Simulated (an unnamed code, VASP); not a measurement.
What r²SCAN cost for MoRuSn4

The system is a crystal of composition MoRuSn4. A run at the r²SCAN level (12 atoms, 5×5×5 k mesh) finished in 30 min in VASP, with 1 MPI rank on an AMD EPYC (Zen 5).

Cell: 12 atoms, space group I4/mcm, edges of 6.611, 6.611 and 7.273 Å, angles of 63°, 63° and 90°, 20.30 Å³ per atom. Single point with forces and stress, run with VASP 6.6.1. Settings: plane waves to 550 eV with PAW (Mo_sv, Ru_pv, Sn_d); a 5×5×5 k mesh; no spin polarisation. r²SCAN took 30 min with 1 MPI rank on an AMD EPYC (Zen 5). Result: no gap, pressure 2.3 GPa, largest force 0.664 eV/Å.

The forces show that the atoms are well away from equilibrium. The time of r²SCAN includes a first step with PBE, which took 7.9 min.

Another cell: 12 atoms, space group I4/mcm, edges of 6.766, 6.766 and 7.444 Å, angles of 63°, 63° and 90°, 21.75 Å³ per atom. Single point with forces, stress, bands on a path, DOS, Bader charges, populations and fields on a grid, run with the unnamed code. Settings: plane waves to 420 eV with PAW; a 6×6×6 k mesh; no spin polarisation; started from an earlier run. PBEsol result: no gap, pressure −7.6 GPa, largest force 0.440 eV/Å.

Each step of the r²SCAN run was launched with:
    mpirun -np 1 vasp_std > vasp.out

Each time is the wall time of a single run on a host shared with other jobs, which makes it rough. Results belong to these settings; their convergence is not shown here.
